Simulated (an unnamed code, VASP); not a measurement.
Zr2TiS4: results and run times by method

The system is a crystal of composition Zr2TiS4. A run at the r²SCAN level (14 atoms, 6×6×6 k mesh) needed 63 min in VASP, with 1 MPI rank on an Intel Xeon.

Starting cell: 14 atoms, space group Fd-3m, edges of 7.269 Å, angles of 60°, 19.40 Å³ per atom. Relaxation of cell and atoms, computed with the unnamed code. Further output: populations. Settings: plane waves to 420 eV with PAW; a 2×2×2 k mesh; spin-polarised; PBE. Result: relaxed volume 21.20 Å³/atom, no gap, net moment 2.27 μB.

Another cell: 14 atoms, space group Fd-3m, edges of 7.489 Å, angles of 60°, 21.22 Å³ per atom. Single point with forces, stress and populations, computed with VASP 6.6.1. Settings: plane waves to 550 eV with PAW (S, Ti_sv, Zr_sv); a 6×6×6 k mesh; spin-polarised. r²SCAN took 63 min with 1 MPI rank on an Intel Xeon. Result: no gap, pressure −1.3 GPa, largest force 0.144 eV/Å.

The time of r²SCAN includes a first step with PBE, which took 21 min.

Each step of the r²SCAN run was launched with:
    mpirun -np 1 vasp_std > vasp.out

Each time is the wall time of a single run on a host shared with other jobs, which makes it rough. The unnamed code was a development build of December 2026. The 2×2×2 mesh is coarse, and a denser one would cost more. The results hold for the settings shown, and need not be converged.
